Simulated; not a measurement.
# How long does r²SCAN take for Sr2Pt2Cd?

The system is a crystal of composition Sr2Pt2Cd. A relaxation of cell and atoms at the r²SCAN level (5 atoms, 6×6×6 k mesh) needed 2.1 min, on 2 threads of an Arm Neoverse N1. Every run below took under five minutes.

Starting cell: 5 atoms, space group Immm, edges of 5.932, 4.565 and 5.932 Å, angles of 67.4°, 119.9° and 112.6°, 24.95 Å³ per atom. Relaxations of cell and atoms, computed with an electronic-structure code. Settings: a 6×6×6 k mesh; no spin polarisation. Each one ran with 2 threads of an Arm Neoverse N1.

| Method | Basis | Relaxed volume (Å³/atom) | Gap (eV) | Wall time |
| --- | --- | --- | --- | --- |
| LDA | PAW, 420 eV | 23.28 | none | 95 s |
| PBE | PAW, 420 eV | 25.50 | none | 95 s |
| r²SCAN | PAW, 500 eV | 24.89 | none | 2.1 min |

No ratio to PBE is drawn for r²SCAN, since the runs differ in settings.

The r²SCAN run was launched with `dft run input.yaml --threads 2 --pin off --max-ram 5632MiB --backend cpu --events-out ev --progress --plain --runs-dir out`.

Times are wall-clock times, each measured once on a shared host, where other jobs can slow it. The times of the program are those of a development build of December 2026. The results hold for the settings shown, and need not be converged.
